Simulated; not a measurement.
# NaBa3IrO6 at 2 levels of theory: results, times and hardware

The system is a periodic cell of composition NaBa3IrO6. A run at the r²SCAN level (22 atoms, 5×5×5 k mesh) took 2.4 min, on 1 thread of an Intel Xeon Platinum 8259CL (Cascade Lake). Every run below took under five minutes.

Cell: 22 atoms, space group R-3c, edges of 7.158 Å, angles of 91.5°, 16.66 Å³ per atom. Single points with forces, stress, populations and field gradients, run with an electronic-structure code. Settings: a 5×5×5 k mesh; no spin polarisation. Hardware for each run: 1 thread of an Intel Xeon Platinum 8259CL (Cascade Lake).
- PBE (plane waves to 420 eV with PAW): 76 s; no gap, pressure −1.9 GPa, largest force 0.108 eV/Å
- r²SCAN (plane waves to 500 eV with PAW): 2.4 min; no gap, pressure −4.3 GPa, largest force 0.350 eV/Å

No cost ratio is given, since the runs differ in settings.

The r²SCAN run was launched with `dft run input.yaml --threads 1 --pin off --max-ram 2560MiB --backend cpu --events-out ev --progress --plain --runs-dir out`.

Times are wall-clock times, each measured once on a shared host, where other jobs can slow it. The times of the program are those of a development build of December 2026. The results hold for the settings shown, and need not be converged.
